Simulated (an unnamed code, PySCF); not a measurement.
# C5H3BrO2 at 3 levels of theory: results, times and hardware

C5H3BrO2 (SMILES O=c1ccocc1Br) has 11 atoms, and is taken here as neutral and with spin multiplicity 1. A TDDFT calculation at the PBE0/def2-SVPD level (211 basis functions) finished in PySCF.

Neighbour distances: C–Br 1.88 Å, C–O 1.21 to 1.34 Å, C–C 1.34 to 1.47 Å, C–H 1.08 Å. Single points, computed with the unnamed code. Each run used 4 threads of an Arm Neoverse V2.
- r²SCAN-D4 (def2-SVP, 145 functions; no search from other starts): 1.8 s; energy −2916.15260 hartree
- HF (STO-3G, 56 functions): 0.22 s; energy −2881.05855 hartree

No ratio is drawn from the two times, since the runs differ in settings.

Neighbour distances: C–Br 1.88 Å, C–O 1.21 to 1.34 Å, C–C 1.34 to 1.47 Å, C–H 1.08 Å. TDDFT calculation with polarisability and fields on a grid, computed with PySCF 2.14.0 (with in-house routines). Settings: def2-SVPD (211 functions); density fitting; PBE0 (6 singlets and 2 triplets). Result: lowest singlet excitation 4.13 eV, HOMO–LUMO gap 5.84 eV.

The r²SCAN-D4/def2-SVP run was launched with `dft run input.yaml --threads 4 --pin off --max-ram 7830MiB --events-out events.jsonl --progress --plain --runs-dir runs`.

Each time is the wall time of a single run on a host shared with other jobs, which makes it rough. The times of the unnamed code are those of a development build of December 2026. Unless noted, its times include a search for a lower state from other starts. Results belong to these settings; their convergence is not shown here.
